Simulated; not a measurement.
GaSiNH8O: results and run times by method

GaSiNH8O has 12 atoms, and is taken here as neutral and with spin multiplicity 1. A geometry optimisation at the PBE0-D4/def2-SVP level (118 basis functions) finished in 43 s, on 4 threads of an Arm Neoverse V2. Every run below took under five minutes.

Neighbour distances at the start include: Ga–O 1.80 Å, Si–O 1.65 Å, Ga–H 1.56 Å, Si–H 1.50 Å. No bond of normal length joins GaSiH5O and NH3, which come within 2.22 Å. Geometry optimisation, computed with an electronic-structure code. Settings: def2-SVP (118 functions). PBE0-D4 took 43 s on 4 threads of an Arm Neoverse V2. Result: energy −2348.24997 hartree, dipole 5.46 D.

Neighbour distances at the start include: Ga–O 1.86 Å, Si–O 1.66 Å, Ga–H 1.57 Å, Si–H 1.51 Å. No bond of normal length joins GaSiH5O and NH3, which come within 2.27 Å. Geometry optimisation, run with an electronic-structure code. Settings: def2-SVP (118 functions). PBE took 1.9 min on 2 threads of an Arm Neoverse N1. Result: energy −2348.15769 hartree, dipole 5.38 D.

The PBE0-D4 run was launched with:
    dft run input.yaml --threads 4 --pin off --max-ram 5120MiB --backend cpu --events-out ev --progress --plain --runs-dir out

Times are wall-clock times, each measured once on a host shared with other jobs, which makes it rough. The program was a development build of December 2026, and later builds may differ in speed. Unless noted, its times include a search for a lower state from other starts. Results belong to these settings; their convergence is not shown here.
